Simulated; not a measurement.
# What r²SCAN and CCSD(T) cost for C4H3ClO3

C4H3ClO3 (SMILES O=COC(=O)C=CCl) has 11 atoms, and is taken here as neutral and with spin multiplicity 1. A run at the CCSD(T)/def2-SVP level (131 basis functions) took 24 s, on 4 threads of an Arm Neoverse V1. Every run below took under a minute.

Neighbour distances: C–Cl 1.71 Å, C–O 1.19 to 1.40 Å, C–C 1.34 to 1.47 Å, C–H 1.09 to 1.11 Å. Single points, computed with an electronic-structure code. Each one ran with 4 threads of an Arm Neoverse V1.

| Method | Basis | Energy (hartree) | Correlation energy (hartree) | Wall time | Notes |
| --- | --- | --- | --- | --- | --- |
| MP2 | def2-TZVPP (301 functions) | −838.95011 | −1.49423 | 7.8 s | 12 frozen orbitals |
| CCSD(T) | def2-SVP (131 functions) | −838.11595 | −1.26600 | 24 s | 12 frozen orbitals |

No cost ratio is given, since the runs differ in settings.

Another geometry was used too. Neighbour distances: C–Cl 1.69 Å, C–O 1.18 to 1.39 Å, C–C 1.33 to 1.47 Å, C–H 1.08 to 1.10 Å. Single point, run with an electronic-structure code. Settings: def2-SVP (131 functions); no search from other starts. r²SCAN-D4 took 1.7 s on 4 threads of an Arm Neoverse V1. Result: energy −839.43018 hartree.

The CCSD(T)/def2-SVP run was launched with `dft run input.yaml --threads 4 --pin off --max-ram 7830MiB --events-out events.jsonl --progress --plain --runs-dir runs`.

Times are wall-clock times, each measured once on a shared host, where other jobs can slow it. The times of the program are those of a development build of December 2026. Unless noted, its times include a search for a lower state from other starts. Results belong to these settings; their convergence is not shown here.
